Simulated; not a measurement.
# The cost of calculations on IrO

The system is a crystal of composition IrO. A run at the r²SCAN level (4 atoms, 6×6×6 k mesh) took 99 s, on 1 thread of an Intel Xeon at 2.5 GHz (Skylake/Cascade Lake). Every run below took under five minutes.

Starting cell: 4 atoms, space group R3m, edges of 7.274 Å, angles of 23.1°, 12.99 Å³ per atom. Relaxation of cell and atoms, computed with an electronic-structure code. Settings: plane waves to 420 eV with PAW; a 12×12×12 k mesh; no spin polarisation. PBEsol took 4.1 min on 1 thread of an Arm Neoverse V1. Result: relaxed volume 13.12 Å³/atom, gap 0.05 eV.

Another cell: 4 atoms, edges of 5.738 Å, angles of 34.1°, 13.23 Å³ per atom. Single point with forces, stress and populations, run with an electronic-structure code. Settings: plane waves to 500 eV with PAW; a 6×6×6 k mesh; spin-polarised. r²SCAN took 99 s on 1 thread of an Intel Xeon at 2.5 GHz (Skylake/Cascade Lake). Result: no gap, pressure 1.5 GPa, largest force 0.222 eV/Å, net moment 1.97 μB.

The r²SCAN run was launched with `dft run input.yaml --threads 1 --pin off --max-ram 2560MiB --backend cpu --events-out ev --progress --plain --runs-dir out`.

Times are wall-clock times, each measured once on a shared host, where other jobs can slow it. The program was a development build of December 2026, and later builds may differ in speed. Gaps are read on the k mesh, which can miss the band edges. Some runs may not have reached the lowest state. The results hold for the settings shown, and need not be converged.
